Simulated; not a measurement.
# Timings for AlSiH2ClF: r²SCAN, CCSD(T) and more

AlSiH2ClF (SMILES [F][Al+][SiH2]Cl) has 6 atoms, and is taken here with a charge of +1 and with spin multiplicity 1. A run at the CCSD(T)/def2-TZVP level (154 basis functions) took 39 s, on 1 thread of an Arm Neoverse V2. Every run below took under a minute.

Neighbour distances: Si–Cl 2.05 Å, Al–Si 2.55 Å, Al–F 1.65 Å, Si–H 1.49 Å. Single points, run with an electronic-structure code. Hardware for each run: 1 thread of an Arm Neoverse V2.

| Method | Basis | Energy (hartree) | Correlation energy (hartree) | HOMO–LUMO gap (eV) | Wall time | Notes |
| --- | --- | --- | --- | --- | --- | --- |
| PBE0 | def2-TZVPD (190 functions) | −1092.58036 | – | 6.03 | 11 s | also forces |
| CCSD(T) | def2-TZVP (154 functions) | −1091.53282 | −0.65610 | – | 39 s | 16 frozen orbitals |

No ratio is drawn from the two times, since the runs differ in settings.

Another geometry was used too. Neighbour distances: Si–Cl 1.97 Å, Al–Si 2.52 Å, Al–F 1.62 Å, Si–H 1.47 Å. Single point, computed with an electronic-structure code. Settings: def2-SVP (78 functions); no search from other starts. r²SCAN-D4 took 2.9 s on 1 thread of an Arm Neoverse V2. Result: energy −1092.45926 hartree, HOMO–LUMO gap 4.55 eV.

The CCSD(T)/def2-TZVP run was launched with `dft run input.yaml --threads 1 --pin off --max-ram 2610MiB --events-out events.jsonl --progress --plain --runs-dir runs`.

Each time is the wall time of a single run on a host shared with other jobs, which makes it rough. The program was a development build of December 2026, and later builds may differ in speed. Unless noted, its times include a search for a lower state from other starts. Results belong to these settings; their convergence is not shown here.
